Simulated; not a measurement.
# Timings for CH2GeNSb: HF and r²SCAN

CH2GeNSb has 6 atoms, and is taken here as neutral and with spin multiplicity 1. A run at the r²SCAN-D4/def2-SVP level (96 basis functions) needed 2.5 s, on 1 thread of an Intel Xeon Platinum 8488C (Sapphire Rapids). Every run below took under ten seconds.

Neighbour distances: Ge–Sb 2.53 Å, Ge–C 1.95 Å, C–N 1.16 Å. No bond of normal length joins CGeNSb, H and H, which come within 0.80 Å. Single points, computed with an electronic-structure code. Each run used 1 thread of an Intel Xeon Platinum 8488C (Sapphire Rapids).

| Method | Basis | Energy (hartree) | Wall time | Notes |
| --- | --- | --- | --- | --- |
| r²SCAN-D4 | def2-SVP (96 functions) | −2410.93009 | 2.5 s | no search from other starts; core potential |
| HF | STO-3G (57 functions) | −8395.30268 | 2.0 s |  |

No ratio is drawn from the two times, since the runs differ in settings.

The r²SCAN-D4/def2-SVP run was launched with `dft run input.yaml --threads 1 --pin off --max-ram 2610MiB --events-out events.jsonl --progress --plain --runs-dir runs`.

Times are wall-clock times, each measured once on a shared host, where other jobs can slow it. The program was a development build of December 2026, and later builds may differ in speed. Unless noted, its times include a search for a lower state from other starts. Results belong to these settings; their convergence is not shown here.
